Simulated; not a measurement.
ScAl3N3 at 2 levels of theory: results, times and hardware

The system is a periodic cell of composition ScAl3N3. A run at the r²SCAN level (7 atoms, 8×8×8 k mesh) finished in 2.4 min, on 1 thread of an Arm Neoverse V1. Every run below took under five minutes.

Cell: 7 atoms, space group P1, edges of 4.439, 4.668 and 5.378 Å, angles of 65°, 66.3° and 88.3°, 13.02 Å³ per atom. Single points with forces and stress, run with an electronic-structure code. Settings: no spin polarisation. Hardware for each run: 1 thread of an Arm Neoverse V1.

Method  Basis        k mesh  Gap (eV)  Pressure (GPa)  Largest force (eV/Å)  Wall time
PBE     PAW, 420 eV  6×6×6   none      0.0             0.016                 26 s
r²SCAN  PAW, 500 eV  8×8×8   none      −2.7            0.182                 2.4 min

No cost ratio is given, since the runs differ in settings.

The r²SCAN run was launched with:
    dft run input.yaml --threads 1 --pin off --max-ram 2560MiB --backend cpu --events-out ev --progress --plain --runs-dir out

Each time is the wall time of a single run on a shared host, where other jobs can slow it. The program was a development build of December 2026, and later builds may differ in speed. Results belong to these settings; their convergence is not shown here.
